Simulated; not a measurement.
Timings for C4H6OSSi: HF and r²SCAN

C4H6OSSi (SMILES OC1=CC=C(S)[SiH2]1) has 13 atoms, and is taken here as neutral and with spin multiplicity 1. A run at the r²SCAN-D4/def2-SVP level (136 basis functions) needed 10 s, on 2 threads of an Intel Xeon at 2.5 GHz (Skylake/Cascade Lake).

Neighbour distances include: C–S 1.76 Å, Si–C 1.89 Å, C–O 1.37 Å, C–C 1.35 to 1.45 Å. Single points, run with an electronic-structure code. Each one ran with 2 threads of an Intel Xeon at 2.5 GHz (Skylake/Cascade Lake).

Method     Basis                     Energy (hartree)  HOMO–LUMO gap (eV)  Wall time  Notes
r²SCAN-D4  def2-SVP (136 functions)  −918.32759        2.57                10 s       no search from other starts
HF         STO-3G (49 functions)     −905.67551        –                   3.3 s

No ratio is drawn from the two times, since the runs differ in settings. A busy host probably lengthened the run of HF/STO-3G.

The r²SCAN-D4/def2-SVP run was launched with:
    dft run input.yaml --threads 2 --pin off --max-ram 5220MiB --events-out events.jsonl --progress --plain --runs-dir runs

Times are wall-clock times, each measured once on a host shared with other jobs, which makes it rough. The program was a development build of December 2026, and later builds may differ in speed. Unless noted, its times include a search for a lower state from other starts. The results hold for the settings shown, and need not be converged.
